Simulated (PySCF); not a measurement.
# Timings for C5H4ClF2N: KT3 and PBE0

C5H4ClF2N (SMILES FC(F)c1[nH]ccc1Cl) has 13 atoms, and is taken here as neutral and with spin multiplicity 1. A run at the PBE0/def2-SVP level (150 basis functions) took 13 s in PySCF, on 1 thread of an Arm Neoverse N1.

Neighbour distances include: C–Cl 1.71 Å, C–F 1.36 Å, C–N 1.35 to 1.37 Å, C–C 1.37 to 1.48 Å. Single point, computed with PySCF 2.14.0 (with in-house routines). Settings: def2-SVP (150 functions); density fitting. PBE0 took 13 s on 1 thread of an Arm Neoverse N1. Result: energy −906.46806 hartree, HOMO–LUMO gap 6.84 eV, dipole 2.39 D.

The geometry is the same as above. NMR calculation, run with PySCF 2.14.0 (with in-house routines). Settings: pcSseg-1 (180 functions); density fitting. KT3 took 49 s on 1 thread of an Arm Neoverse N1. Result: mean C shielding 72.8 ppm, mean H shielding 24.81 ppm, HOMO–LUMO gap 4.83 eV.

Times are wall-clock times, each measured once on a host shared with other jobs, which makes it rough. The results hold for the settings shown, and need not be converged.
